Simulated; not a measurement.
# Timings for Ga32AlAs32: PBEsol and HSE06

The system is a supercell of composition Ga32AlAs32 with a charge of +2 per cell. A run at the HSE06 level (65 atoms, 1×1×1 shifted k mesh) finished in 2.4 min, on one NVIDIA H100 GPU and 4 threads of an AMD EPYC 7R13 (Zen 3). Every run below took under five minutes.

Cell: 65 atoms, edges of 11.320 Å, angles of 90°, 22.32 Å³ per atom. Single point with forces, populations and analysis of states, computed with an electronic-structure code. Settings: plane waves to 420 eV with PAW; a 1×1×1 shifted k mesh; spin-polarised; symmetry off. HSE06 took 2.4 min on one NVIDIA H100 GPU and 4 threads of an AMD EPYC 7R13 (Zen 3). Result: largest force 0.099 eV/Å.

At one k point in this cell, the results of HSE06 may be off.

Starting cell: 65 atoms, edges of 11.320 Å, angles of 90°, 22.32 Å³ per atom. Its atoms' positions may differ from those above. Relaxation of the atoms, run with an electronic-structure code. Further output: populations. Settings: plane waves to 420 eV with PAW; a 1×1×1 shifted k mesh; spin-polarised; symmetry off. PBEsol took 11 s on one NVIDIA H100 GPU and 4 threads of an AMD EPYC 7R13 (Zen 3). Result: gap 0.14 eV, net moment 1.00 μB.

The HSE06 run was launched with `dft run in.yaml --threads 4 --pin off --max-ram 42750MiB --runs-dir r --events-out ev --progress --plain --backend cuda --devices 0, --max-vram 37GiB`.

Each time is the wall time of a single run on a shared host, where other jobs can slow it. Other jobs may have used the GPU too. The times of the program are those of a development build of December 2026. With spin, its times can include a search for a lower state. Gaps lie between the cell's highest filled and lowest empty level on the k mesh. Results belong to these settings; their convergence is not shown here.
